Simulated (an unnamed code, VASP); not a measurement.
# Timings for Pb3GeTe4: PBE, HSE06 and more

The system is a crystal of composition Pb3GeTe4. A run at the HSE06 level (8 atoms, 4×4×2 k mesh) finished in 2.9 min in the unnamed code, on 4 threads of an Arm Neoverse V2.

Cell: 8 atoms, space group P4/mmm, edges of 4.508, 4.508 and 12.757 Å, angles of 90°, 32.40 Å³ per atom. Single points with forces, stress and bands on a path, run with the unnamed code. Settings: no spin polarisation. Each run used 4 threads of an Arm Neoverse V2.

| Method | Basis | k mesh | Gap (eV) | Pressure (GPa) | Largest force (eV/Å) | Wall time | Notes |
| --- | --- | --- | --- | --- | --- | --- | --- |
| PBE | PAW, 420 eV | 6×6×2 | 0.56 | 1.6 | 0.023 | 12 s |  |
| r²SCAN | PAW, 500 eV | 6×6×2 | 0.72 | 0.9 | 0.009 | 12 s |  |
| HSE06 | PAW, 420 eV | 4×4×2 | 0.90 | 0.5 | 0.022 | 2.9 min | also fields on a grid |
| PBE0 | PAW, 420 eV | 4×4×2 | 1.46 | 0.5 | 0.024 | 2.9 min |  |

No ratio to PBE is drawn for r²SCAN, HSE06 or PBE0, since the runs differ in settings.

Starting cell: 8 atoms, space group P4/mmm, edges of 4.474, 4.474 and 12.668 Å, angles of 90°, 31.70 Å³ per atom. Relaxation of cell and atoms, run with VASP 6.6.1. Settings: plane waves to 550 eV with PAW (Ge_d, Pb_d, Te); a 6×6×2 k mesh; no spin polarisation; r²SCAN+rVV10. Result: relaxed volume 32.50 Å³/atom, gap 0.73 eV.

r²SCAN+rVV10 includes a first relaxation with PBE.

The HSE06 run was launched with `dft run input.yaml --threads 4 --pin off --max-ram 5529MiB --backend cpu --events-out ev --progress --plain --runs-dir out`.

Times are wall-clock times, each measured once on a host shared with other jobs, which makes it rough. The unnamed code was a development build of December 2026, and later builds may differ in speed. Gaps are read on the k mesh, which can miss the band edges. The results hold for the settings shown, and need not be converged.
